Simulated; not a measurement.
The cost of calculations on C5H8NOS

C5H8NOS (SMILES COc1c[n+](C)cs1) has 16 atoms, and is taken here with a charge of +1 and with spin multiplicity 1. A run at the r²SCAN-D4/def2-SVP level (156 basis functions) took 2.4 s, on 4 threads of an Arm Neoverse V1. Every run below took under ten seconds.

Neighbour distances include: C–S 1.70 to 1.75 Å, C–O 1.31 to 1.42 Å, C–N 1.31 to 1.44 Å, C–C 1.37 Å. Single points, computed with an electronic-structure code. Each one ran with 4 threads of an Arm Neoverse V1.

Method     Basis                     Energy (hartree)  Wall time  Notes
r²SCAN-D4  def2-SVP (156 functions)  −722.67823        2.4 s      no search from other starts
HF         STO-3G (52 functions)     −712.29006        0.24 s

No cost ratio is given, since the runs differ in settings.

The r²SCAN-D4/def2-SVP run was launched with:
    dft run input.yaml --threads 4 --pin off --max-ram 7830MiB --events-out events.jsonl --progress --plain --runs-dir runs

Times are wall-clock times, each measured once on a host shared with other jobs, which makes it rough. The program was a development build of December 2026, and later builds may differ in speed. Unless noted, its times include a search for a lower state from other starts. Results belong to these settings; their convergence is not shown here.
